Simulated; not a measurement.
MgAlH3S at 6 levels of theory: results, times and hardware

MgAlH3S has 6 atoms, and is taken here as neutral and with spin multiplicity 1. A run at the CCSD(T)/def2-TZVPP level (158 basis functions) took 21 s, on 2 threads of an Arm Neoverse V1.

Neighbour distances include: Al–S 2.21 Å, Mg–Al 2.72 Å, S–H 1.34 Å, Al–H 1.60 Å. Single points, run with an electronic-structure code. Settings: def2-TZVPP (158 functions). Each run used 2 threads of an Arm Neoverse V1.

Method     Energy (hartree)  Correlation energy (hartree)  HOMO–LUMO gap (eV)  Wall time  Notes
PBE-D4     −842.10163        –                             –                   1.4 s
r²SCAN-D4  −842.45190        –                             –                   3.5 s
B3LYP-D4   −842.60990        –                             –                   2.2 s
PBE0-D4    −842.17817        –                             4.39                1.9 s
ωB97M-V    −842.47439        –                             –                   8.0 s
CCSD(T)    −841.36421        −0.51842                      –                   21 s       11 frozen orbitals

On like hardware and at like settings, r²SCAN-D4 took about 2.5 times as long as PBE-D4, ωB97M-V about 5.7 times and CCSD(T) about 15 times.

The CCSD(T) run was launched with:
    dft run in.yaml --threads 2 --pin off --events-out ev --progress --plain --max-ram 4352MiB

Times are wall-clock times, each measured once on a shared host, where other jobs can slow it. The times of the program are those of a development build of December 2026. Unless noted, its times include a search for a lower state from other starts. The results hold for the settings shown, and need not be converged.
